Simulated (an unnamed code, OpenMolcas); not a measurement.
# CH5Ge: results and run times by method

CH5Ge has 7 atoms, and is taken here with a charge of +1 and with spin multiplicity 1. A run at the CCSDT(Q)/cc-pVDZ level (66 basis functions) took 3.0 s in the unnamed code, on one NVIDIA H100 GPU and 2 threads of an AMD EPYC 7R13 (Zen 3).

Neighbour distances: Ge–C 1.96 Å, Ge–H 1.55 Å, C–H 1.09 Å. Single points, computed with the unnamed code. Settings: cc-pVDZ (66 functions).

| Method | Energy (hartree) | Correlation energy (hartree) | HOMO–LUMO gap (eV) | Wall time | Hardware | Notes |
| --- | --- | --- | --- | --- | --- | --- |
| PBE | −2117.35593 | – | 3.00 | 0.84 s | 1 thread, AMD EPYC 7R13 (Zen 3) |  |
| r²SCAN | −2117.69371 | – | – | 2.2 s | 1 thread, AMD EPYC 7R13 (Zen 3) | also forces |
| HF | −2115.79350 | – | – | 0.97 s | 1 thread, AMD EPYC 7R13 (Zen 3) | unrestricted |
| B3LYP | −2117.78649 | – | – | 1.3 s | 1 thread, AMD EPYC 7R13 (Zen 3) |  |
| HSE06 | −2117.41975 | – | – | 1.4 s | 1 thread, AMD EPYC 7R13 (Zen 3) |  |
| PBE0 | −2117.42194 | – | 5.13 | 1.7 s | 1 thread, AMD EPYC 7R13 (Zen 3) | also forces |
| B2PLYP | −2117.26504 | – | – | 1.9 s | 1 thread, AMD EPYC 7R13 (Zen 3) | 15 frozen orbitals |
| RPA@PBE | −2116.19363 | −0.42879 | – | 1.6 s | 1 thread, AMD EPYC 7R13 (Zen 3) | 15 frozen orbitals |
| CCSD(T) | −2116.06407 | −0.27057 | – | 3.1 s | 1 thread, AMD EPYC 7R13 (Zen 3) | 15 frozen orbitals; also forces |
| BCCD(T) | −2116.06409 | −0.27059 | – | 1.4 s | 1 thread, AMD EPYC 7R13 (Zen 3) | 15 frozen orbitals |
| CCSDT(Q) | −2116.06530 | −0.27180 | – | 3.0 s | 1 × NVIDIA H100 + 2 threads, AMD EPYC 7R13 (Zen 3) | 15 frozen orbitals |

On like hardware and at like settings, B2PLYP took about 1.5 times as long as B3LYP, RPA@PBE about 1.2 times and BCCD(T) about as long. No ratio to B3LYP is drawn for CCSD(T) or CCSDT(Q), since the runs differ in hardware or settings. CCSDT(Q) lies 1.23 millihartree below CCSD(T).

Neighbour distances: Ge–C 1.96 Å, Ge–H 1.55 Å, C–H 1.09 Å. Single points, run with OpenMolcas 26.06. Settings: def2-TZVP (109 functions). Each one ran with 1 thread of an Arm Neoverse V1.

| Method | Energy (hartree) | Correlation energy (hartree) | HOMO–LUMO gap (eV) | Notes |
| --- | --- | --- | --- | --- |
| PBE | −2117.40560 | – | 3.01 |  |
| r²SCAN | −2117.74321 | – | 3.46 |  |
| HF | −2115.84050 | – | 11.35 |  |
| B3LYP | −2117.83748 | – | 4.59 |  |
| B2PLYP | −2117.36868 | – | – | 10 frozen orbitals |
| MP2 | −2116.23976 | −0.39926 | – | 10 frozen orbitals |
| CCSD(T) | −2116.28166 | −0.44116 | – | 10 frozen orbitals; Cholesky decomposition |

The CCSDT(Q)/cc-pVDZ run was launched with `dft run in.yaml --threads 2 --pin off --events-out ev --progress --plain --max-ram 24576MiB --backend cuda --devices 0, --max-vram 18GiB`.

Each time is the wall time of a single run on a shared host, where other jobs can slow it. Other jobs may have used the GPU too. The times of the unnamed code are those of a development build of December 2026. Unless noted, its times include a search for a lower state from other starts. The results hold for the settings shown, and need not be converged.
